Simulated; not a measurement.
# C3H8SSi2: results and run times by method

C3H8SSi2 (SMILES [SiH3]C1=CSC[SiH2]1) has 14 atoms, and is taken here as neutral and with spin multiplicity 1. A run at the CCSD(T)/def2-SVP level (136 basis functions) finished in 14 s, on 4 threads of an Arm Neoverse V1. Every run below took under a minute.

Neighbour distances include: C–S 1.75 to 1.82 Å, Si–C 1.86 to 1.91 Å, C–C 1.35 Å, Si–H 1.50 Å. Single points, run with an electronic-structure code. Hardware for each run: 4 threads of an Arm Neoverse V1.

| Method | Basis | Energy (hartree) | Correlation energy (hartree) | Wall time | Notes |
| --- | --- | --- | --- | --- | --- |
| MP2 | def2-TZVPP (331 functions) | −1094.63324 | −0.90870 | 8.1 s | 18 frozen orbitals |
| CCSD(T) | def2-SVP (136 functions) | −1094.07910 | −0.83041 | 14 s | 18 frozen orbitals |

No cost ratio is given, since the runs differ in settings.

Another geometry was used too. Neighbour distances include: C–S 1.74 to 1.82 Å, Si–C 1.88 to 1.92 Å, C–C 1.34 Å, Si–H 1.46 to 1.47 Å. Single point, computed with an electronic-structure code. Settings: def2-SVP (136 functions); no search from other starts. r²SCAN-D4 took 1.9 s on 4 threads of an Arm Neoverse V1. Result: energy −1095.75165 hartree.

The CCSD(T)/def2-SVP run was launched with `dft run input.yaml --threads 4 --pin off --max-ram 7830MiB --events-out events.jsonl --progress --plain --runs-dir runs`.

Each time is the wall time of a single run on a host shared with other jobs, which makes it rough. The program was a development build of December 2026, and later builds may differ in speed. Unless noted, its times include a search for a lower state from other starts. Results belong to these settings; their convergence is not shown here.
